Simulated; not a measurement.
# The cost of calculations on SrO2

SrO2 has 3 atoms, and is taken here as neutral and with spin multiplicity 1. A run at the CCSD(T)/def2-TZVPP level (102 basis functions) took 1.8 s, on 4 threads of an Arm Neoverse V1, building on an earlier run.

Neighbour distances: Sr–O 2.11 Å, O–O 1.52 Å. Single points, run with an electronic-structure code. Settings: no search from other starts; core potential; started from an earlier run. Each one ran with 4 threads of an Arm Neoverse V1.

| Method | Basis | Energy (hartree) | Correlation energy (hartree) | HOMO–LUMO gap (eV) | Dipole (D) | Wall time | Notes |
| --- | --- | --- | --- | --- | --- | --- | --- |
| LDA | def2-TZVP (95 functions) | −180.00526 | – | 0.73 | – | 0.35 s |  |
| PBE-D4 | def2-TZVP (95 functions) | −181.02023 | – | 0.54 | – | 0.50 s |  |
| r²SCAN-D4 | def2-TZVP (95 functions) | −181.10145 | – | 1.11 | 10.54 | 1.3 s | also forces |
| HF | def2-TZVP (95 functions) | −180.03076 | – | 7.02 | – | 0.25 s |  |
| BHLYP-D4 | def2-TZVP (95 functions) | −181.00463 | – | 3.87 | – | 0.65 s |  |
| r²SCAN0-D4 | def2-TZVP (95 functions) | −181.04029 | – | 2.71 | – | 1.2 s |  |
| r²SCANh-D4 | def2-TZVP (95 functions) | −181.07647 | – | 1.75 | – | 1.2 s |  |
| MP2 | def2-TZVP (95 functions) | −180.69646 | −0.66569 | – | – | 0.35 s | 2 frozen orbitals |
| RPA@PBE | def2-TZVP (95 functions) | −180.96666 | −0.98725 | – | – | 1.1 s | 2 frozen orbitals |
| CCSD(T) | def2-TZVPP (102 functions) | −180.77445 | −0.74036 | – | – | 1.8 s | 2 frozen orbitals |

No ratio to PBE-D4/def2-TZVP is drawn for the higher levels, because of different settings or a start from an earlier run.

The CCSD(T)/def2-TZVPP run was launched with `dft run in.yaml --threads 4 --pin off --events-out ev --progress --plain --max-ram 3916MiB`.

Each time is the wall time of a single run on a shared host, where other jobs can slow it. The times of the program are those of a development build of December 2026. The results hold for the settings shown, and need not be converged.
